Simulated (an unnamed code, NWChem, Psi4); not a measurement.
# What PBE and CCSD(T) cost for InH2O

InH2O (SMILES [OH][InH]) has 4 atoms, and is taken here as neutral and with spin multiplicity 2.

Neighbour distances: In–O 2.00 Å, In–H 1.77 Å, O–H 0.96 Å. Single points, run with the unnamed code. Settings: STO-3G (34 functions); unrestricted. Hardware for each run: 1 thread of an Arm Neoverse V2.

| Method | Energy (hartree) | Correlation energy (hartree) | Wall time | Notes |
| --- | --- | --- | --- | --- |
| BLYP | −5759.99982 | – | 2.5 s |  |
| PBE | −5759.48475 | – | 2.5 s |  |
| r²SCAN | −5760.32441 | – | 7.2 s |  |
| HF | −5757.82396 | – | 0.58 s |  |
| B3LYP | −5760.15588 | – | 2.9 s |  |
| PBE0 | −5759.81639 | – | 2.8 s |  |
| ωB97M-V | −5760.26765 | – | 28 s |  |
| B2PLYP | −5759.59495 | – | 3.0 s | 19 frozen orbitals |
| MP2 | −5757.88706 | −0.06311 | 0.80 s | 19 frozen orbitals |
| RPA@PBE | −5757.95715 | −0.18006 | 3.3 s | 19 frozen orbitals |
| CCSD(T) | −5757.91224 | −0.08828 | 1.0 s | 19 frozen orbitals |
| CCSDT | −5757.91327 | −0.08931 | 1.9 s | 19 frozen orbitals |
| CCSDT(Q) | −5757.91363 | −0.08967 | 2.5 s | 19 frozen orbitals |
| CCSDTQ | −5757.91325 | −0.08929 | 2.4 min | 19 frozen orbitals |
| full CI | −5757.91315 | – | 35 s | 19 frozen orbitals |

No ratio to PBE is drawn for the higher levels, because of different settings or searches for a lower state. CCSDTQ lies 1.01 millihartree below CCSD(T).

The geometry is the same as above. Single points with forces, computed with Psi4 1.11. Settings: unrestricted; core potential.

| Method | Basis | Energy (hartree) | Dipole (D) |
| --- | --- | --- | --- |
| SVWN5 | def2-TZVP (93 functions) | −265.71024 | 1.82 |
| TPSS | def2-TZVP (93 functions) | −266.50572 | 1.90 |
| PBE0 | def2-SVP (50 functions) | −266.38224 | 1.92 |

The geometry is the same as above. Single points, computed with NWChem 7.3.0.

| Method | Basis | Energy (hartree) | Correlation energy (hartree) | Dipole (D) | Notes |
| --- | --- | --- | --- | --- | --- |
| r²SCAN | def2-TZVP (93 functions) | −266.60803 | – | – | unrestricted; core potential; also forces |
| HF | def2-TZVP (93 functions) | −265.25561 | – | 2.51 | unrestricted; core potential; also forces |
| B3LYP | def2-SVPD (71 functions) | −266.55088 | – | 2.13 | unrestricted; core potential; also forces |
| B2PLYP | def2-SVP (50 functions) | −266.12181 | – | – | 5 frozen orbitals; unrestricted; core potential |
| CCSD(T) | x2c-SVPall (60 functions) | −5952.44586 | −0.29158 | – | 19 frozen orbitals; restricted open-shell; DKH2 |

No ratio to r²SCAN/def2-TZVP is drawn for B3LYP/def2-SVPD, B2PLYP/def2-SVP or CCSD(T)/x2c-SVPall, since the runs differ in hardware or settings.

The CCSD(T)/x2c-SVPall run was launched with `python run.py`.

Times are wall-clock times, each measured once on a host shared with other jobs, which makes it rough. The unnamed code was a development build of December 2026, and later builds may differ in speed. Unless noted, its times include a search for a lower state from other starts. The results hold for the settings shown, and need not be converged.
